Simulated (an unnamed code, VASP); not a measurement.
# CuAl14 at 2 levels of theory: results, times and hardware

The system is a slab of composition CuAl14. A relaxation of the atoms at the r²SCAN level (15 atoms, 9×9×1 k mesh) needed 59 s in the unnamed code, on 4 threads of an Intel Xeon Platinum 8375C (Ice Lake).

Starting cell: 15 atoms, edges of 4.888, 4.888 and 21.217 Å, angles of 90°, 90° and 120°. Relaxation of the atoms, computed with the unnamed code. Further output: fields on a grid. Settings: plane waves to 500 eV with PAW (an earlier set); a 9×9×1 k mesh; no spin polarisation. r²SCAN took 59 s on 4 threads of an Intel Xeon Platinum 8375C (Ice Lake). Result: no gap.

Another structure of this composition, at the start: 15 atoms, edges of 4.949, 4.949 and 21.332 Å, angles of 90°, 90° and 120°. Relaxation of the atoms, run with VASP 6.6.1. Settings: plane waves to 520 eV with PAW (Al, Cu); a 9×9×1 k mesh; no spin polarisation; PBE. Result: no gap.

The r²SCAN run was launched with `dft run input.yaml --threads 4 --pin off --max-ram 10240MiB --backend cpu --events-out ev --progress --plain --runs-dir out`.

Times are wall-clock times, each measured once on a shared host, where other jobs can slow it. The unnamed code was a development build of December 2026, and later builds may differ in speed. Results belong to these settings; their convergence is not shown here.
